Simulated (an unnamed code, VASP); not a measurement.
# Timings for Mg16Se3S13: PBEsol and HSE06

The system is a periodic cell of composition Mg16Se3S13. A run at the HSE06 level (64 atoms, 1×1×1 k mesh) needed 10 min in VASP, with 4 MPI ranks on a virtual AMD Turin.

Cell: 64 atoms, space group Pm, edges of 10.469 Å, angles of 90°, 17.93 Å³ per atom. Single points with forces and stress, run with VASP 6.6.1. Settings: plane waves to 520 eV with PAW (Mg, S, Se); no spin polarisation.

| Method | k mesh | Gap (eV) | Pressure (GPa) | Largest force (eV/Å) | Wall time | Hardware | Notes |
| --- | --- | --- | --- | --- | --- | --- | --- |
| PBEsol | 1×1×1 shifted | 3.11 | −0.2 | 0.023 | 18 min | 1 MPI rank, Intel Xeon Platinum 8259CL (Cascade Lake) | symmetry off |
| HSE06 | 1×1×1 | 3.44 | 0.6 | 0.041 | 10 min | 4 MPI ranks, virtual AMD Turin | PRECFOCK = Fast |

No ratio is drawn from the two times, since the runs differ in hardware and settings. The time of HSE06 includes a first step with PBE, which took 1.7 min. A busy host probably lengthened the run of HSE06.

The cell is the same as above. Single point with forces, populations and analysis of states, computed with the unnamed code. Settings: plane waves to 420 eV with PAW; a 1×1×1 k mesh; no spin polarisation. Result: gap 3.47 eV, largest force 0.024 eV/Å.

Each step of the HSE06 (VASP) run was launched with `mpirun -np 4 vasp_gam > vasp.out`.

Each time is the wall time of a single run on a shared host, where other jobs can slow it. The unnamed code was a development build of December 2026. Gaps are read on the k mesh, which can miss the band edges. The results hold for the settings shown, and need not be converged.
